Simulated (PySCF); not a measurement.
# The cost of calculations on C4H7GeN3O

C4H7GeN3O (SMILES CC(=O)c1c[n]([GeH3])nn1) has 16 atoms, and is taken here as neutral and with spin multiplicity 1. An NMR calculation at the PBE0/pcSseg-1 level (212 basis functions) finished in 31 s in PySCF, on 1 thread of an Arm Neoverse V2. Every run below took under five minutes.

Neighbour distances include: Ge–N 1.85 Å, C–O 1.21 Å, N–N 1.27 to 1.35 Å, C–N 1.34 to 1.36 Å. NMR calculation with field gradients, run with PySCF 2.14.0 (with in-house routines). Settings: pcSseg-1 (212 functions); density fitting. PBE0 took 31 s on 1 thread of an Arm Neoverse V2. Result: mean C shielding 57.3 ppm, mean H shielding 27.05 ppm, HOMO–LUMO gap 6.11 eV.

Neighbour distances include: Ge–N 1.85 Å, C–O 1.21 Å, N–N 1.27 to 1.35 Å, C–N 1.34 to 1.36 Å. NMR calculation, run with PySCF 2.14.0 (with in-house routines). Settings: pcSseg-1 (212 functions); density fitting. revPBE took 62 s on 1 thread of an Intel Xeon Platinum 8488C (Sapphire Rapids). Result: mean C shielding 57.2 ppm, mean H shielding 27.12 ppm, HOMO–LUMO gap 3.44 eV.

Each time is the wall time of a single run on a shared host, where other jobs can slow it. The results hold for the settings shown, and need not be converged.
